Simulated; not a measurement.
Timings for Si4S4: PBE, CCSD(T) and more

Si4S4 has 8 atoms, and is taken here as neutral and with spin multiplicity 1. A run at the CCSD(T)/def2-SVP level (144 basis functions) took 10 s, on 4 threads of an Intel Xeon 6975P-C (Granite Rapids), building on an earlier run.

Neighbour distances: Si–S 2.11 to 2.28 Å, Si–Si 2.34 Å. Single points, run with an electronic-structure code. Settings: no search from other starts; started from an earlier run. Hardware for each run: 4 threads of an Intel Xeon 6975P-C (Granite Rapids).

Method     Basis                      Energy (hartree)  Correlation energy (hartree)  HOMO–LUMO gap (eV)  Dipole (D)  Wall time  Notes
PBE-D4     def2-TZVP (296 functions)  −2749.77133       –                             1.65                1.21        3.3 s      also forces
r²SCAN-D4  def2-TZVP (296 functions)  −2750.78289       –                             1.83                –           6.0 s
PBE0-D4    def2-TZVP (296 functions)  −2749.97545       –                             3.12                –           8.0 s
PBE-QIDH   def2-TZVP (296 functions)  −2749.24277       –                             –                   –           9.0 s      40 frozen orbitals
CCSD(T)    def2-SVP (144 functions)   −2746.04126       −0.94733                      –                   –           10 s       40 frozen orbitals

No ratio to PBE-D4/def2-TZVP is drawn for the higher levels, since the runs differ in settings.

The CCSD(T)/def2-SVP run was launched with:
    dft run in.yaml --threads 4 --pin off --events-out ev --progress --plain --max-ram 4787MiB

Each time is the wall time of a single run on a host shared with other jobs, which makes it rough. The program was a development build of December 2026, and later builds may differ in speed. The results hold for the settings shown, and need not be converged.
